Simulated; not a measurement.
# How long does r²SCAN take for Cu18?

The system is a slab of composition Cu18. A run at the r²SCAN level (18 atoms, 18×18×1 k mesh) needed 2.2 min, on 8 threads of an Arm Neoverse V2. Every run below took under five minutes.

Cell: 18 atoms, edges of 2.556, 2.556 and 51.479 Å, angles of 90°, 90° and 120°. Single points with analysis of states, run with an electronic-structure code. Settings: an 18×18×1 k mesh; no spin polarisation. Each one ran with 8 threads of an Arm Neoverse V2.

| Method | Basis | Gap (eV) | Wall time | Notes |
| --- | --- | --- | --- | --- |
| LDA | PAW, 420 eV | none | 96 s | also fields on a grid |
| PBE | PAW, 420 eV | none | 68 s |  |
| r²SCAN | PAW, 500 eV | none | 2.2 min |  |

No ratio to PBE is drawn for r²SCAN, since the runs differ in settings.

The r²SCAN run was launched with `dft run input.yaml --threads 8 --pin off --max-ram 30720MiB --backend cpu --events-out ev --progress --plain --runs-dir out`.

Times are wall-clock times, each measured once on a shared host, where other jobs can slow it. The program was a development build of December 2026, and later builds may differ in speed. Results belong to these settings; their convergence is not shown here.
